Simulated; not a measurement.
The cost of calculations on NaSiNH3Br

NaSiNH3Br has 7 atoms, and is taken here as neutral and with spin multiplicity 1. A run at the r²SCAN-D4/def2-SVP level (94 basis functions) took 3.6 s, on 1 thread of an Arm Neoverse V1. Every run below took under ten seconds.

Neighbour distances include: Si–Br 2.28 Å, Na–Br 2.93 Å, Na–Si 2.82 Å, Si–N 1.70 Å. Single points, computed with an electronic-structure code. Hardware for each run: 1 thread of an Arm Neoverse V1.

Method     Basis                    Energy (hartree)  Wall time  Notes
r²SCAN-D4  def2-SVP (94 functions)  −3081.88635       3.6 s      no search from other starts
HF         STO-3G (44 functions)    −3045.53664       0.28 s

No cost ratio is given, since the runs differ in settings.

The r²SCAN-D4/def2-SVP run was launched with:
    dft run input.yaml --threads 1 --pin off --max-ram 2610MiB --events-out events.jsonl --progress --plain --runs-dir runs

Each time is the wall time of a single run on a host shared with other jobs, which makes it rough. The times of the program are those of a development build of December 2026. Unless noted, its times include a search for a lower state from other starts. Results belong to these settings; their convergence is not shown here.
